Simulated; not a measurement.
C2H10GeOSi: results and run times by method

C2H10GeOSi (SMILES C[O][GeH]([CH3])[SiH3]) has 15 atoms, and is taken here as neutral and with spin multiplicity 1. A run at the CCSD(T)/def2-SVP level (142 basis functions) took 66 s, on 2 threads of an Intel Xeon at 2.5 GHz (Skylake/Cascade Lake). Every run below took under five minutes.

Neighbour distances include: Ge–Si 2.39 Å, Ge–O 1.80 Å, Ge–C 1.94 Å, C–O 1.41 Å. Single points, computed with an electronic-structure code. Each one ran with 2 threads of an Intel Xeon at 2.5 GHz (Skylake/Cascade Lake).

Method   Basis                       Energy (hartree)  Correlation energy (hartree)  Wall time  Notes
MP2      def2-TZVPP (323 functions)  −2521.79072       −0.98325                      30 s       17 frozen orbitals
CCSD(T)  def2-SVP (142 functions)    −2521.15251       −0.89582                      66 s       17 frozen orbitals

No cost ratio is given, since the runs differ in settings.

Another geometry was used too. Neighbour distances include: Ge–Si 2.35 Å, Ge–O 1.79 Å, Ge–C 2.00 Å, C–O 1.40 Å. Single point, computed with an electronic-structure code. Settings: def2-SVP (142 functions); no search from other starts. r²SCAN-D4 took 5.7 s on 2 threads of an Intel Xeon at 2.5 GHz (Skylake/Cascade Lake). Result: energy −2523.35914 hartree, HOMO–LUMO gap 5.58 eV.

The CCSD(T)/def2-SVP run was launched with:
    dft run input.yaml --threads 2 --pin off --max-ram 5220MiB --events-out events.jsonl --progress --plain --runs-dir runs

Each time is the wall time of a single run on a shared host, where other jobs can slow it. The times of the program are those of a development build of December 2026. Unless noted, its times include a search for a lower state from other starts. Results belong to these settings; their convergence is not shown here.
